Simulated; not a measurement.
Si9NH13: results and run times by method

Si9NH13 has 23 atoms, and is taken here as neutral and with spin multiplicity 1. A run at the CCSD(T)/def2-TZVPP level took 1.9 min, on one NVIDIA H100 GPU and 4 threads of an AMD EPYC 7R13 (Zen 3). Every run below took under five minutes.

Neighbour distances: Si–Si 2.33 to 2.37 Å, Si–N 1.75 Å, Si–H 1.50 to 1.51 Å, N–H 1.01 Å. Single points, computed with an electronic-structure code. Settings: def2-TZVPP. Each one ran with one NVIDIA H100 GPU and 4 threads of an AMD EPYC 7R13 (Zen 3).

Method     Energy (hartree)  Dipole (D)  Wall time  Notes
LDA        −2657.26369       1.58        2.5 s      also forces
PBE-D4     −2666.80432       1.69        2.9 s      also forces
B97M-V     −2667.51185       2.01        5.0 s      also forces
r²SCAN-D4  −2667.91922       1.71        4.3 s      also forces
B3LYP-D4   −2668.39914       1.68        3.6 s      also forces
PBE0-D4    −2667.05787       1.68        3.2 s      also forces
ωB97M-V    −2667.92941       1.72        5.9 s      also forces
B2PLYP     −2667.00693       –           5.1 s
MP2        −2663.82405       –           4.0 s
CCSD(T)    −2664.02383       –           1.9 min

No ratio to PBE-D4 is drawn for the higher levels, because of different settings or a GPU on a shared host.

Times are wall-clock times, each measured once on a host shared with other jobs, which makes it rough. Other jobs may have used the GPU too. The program was a development build of December 2026, and later builds may differ in speed. Unless noted, its times include a search for a lower state from other starts. The results hold for the settings shown, and need not be converged.
